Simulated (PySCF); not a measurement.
# Timings for C5H7NO2: BHandHLYP and PBE0

C5H7NO2 (SMILES [H]N=CCC(=O)OC=C) has 15 atoms, and is taken here as neutral and with spin multiplicity 1. An NMR calculation at the PBE0/pcSseg-1 level (171 basis functions) needed 25 s in PySCF, on 1 thread of an Arm Neoverse V2. Every run below took under a minute.

Neighbour distances include: C–O 1.20 to 1.38 Å, C–N 1.25 Å, C–C 1.32 to 1.51 Å, N–H 1.02 Å. NMR calculations, run with PySCF 2.14.0 (with in-house routines). Settings: density fitting. Each one ran with 1 thread of an Arm Neoverse V2.

| Method | Basis | Mean C shielding (ppm) | Mean H shielding (ppm) | HOMO–LUMO gap (eV) | Wall time | Notes |
| --- | --- | --- | --- | --- | --- | --- |
| BHandHLYP | MINI (47 functions) | 125.3 | 23.18 | 9.36 | 3.7 s |  |
| PBE0 | pcSseg-1 (171 functions) | 57.2 | 25.33 | 6.86 | 25 s | also field gradients and fields on a grid |

No ratio is drawn from the two times, since the runs differ in settings.

Times are wall-clock times, each measured once on a shared host, where other jobs can slow it. Results belong to these settings; their convergence is not shown here.
